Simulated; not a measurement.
# What PBE and CCSD(T) cost for LiGaH2

LiGaH2 has 4 atoms, and is taken here as neutral and with spin multiplicity 1. A run at the CCSD(T)/def2-TZVPP level (95 basis functions) needed 1.6 s, on 2 threads of an Arm Neoverse V2.

Neighbour distances: Li–Ga 2.55 Å, Ga–H 1.61 Å. Single points, computed with an electronic-structure code. Settings: def2-TZVPP (95 functions). Each run used 2 threads of an Arm Neoverse V2.

| Method | Energy (hartree) | Correlation energy (hartree) | HOMO–LUMO gap (eV) | Wall time | Notes |
| --- | --- | --- | --- | --- | --- |
| PBE-D4 | −1933.21777 | – | – | 0.80 s |  |
| r²SCAN-D4 | −1933.51885 | – | – | 1.8 s |  |
| B3LYP-D4 | −1933.60535 | – | – | 0.80 s |  |
| PBE0-D4 | −1933.26295 | – | 3.62 | 0.90 s |  |
| ωB97M-V | −1933.41717 | – | – | 3.2 s |  |
| CCSD(T) | −1932.12873 | −0.30063 | – | 1.6 s | 9 frozen orbitals |

With matching settings and hardware, ωB97M-V took about 1.8 times as long as r²SCAN-D4, and CCSD(T) about as long. No ratio to r²SCAN-D4 is drawn for B3LYP-D4 or PBE0-D4, because of a very short run.

The CCSD(T) run was launched with `dft run in.yaml --threads 2 --pin off --events-out ev --progress --plain --max-ram 4352MiB`.

Each time is the wall time of a single run on a shared host, where other jobs can slow it. The times of the program are those of a development build of December 2026. Unless noted, its times include a search for a lower state from other starts. Results belong to these settings; their convergence is not shown here.
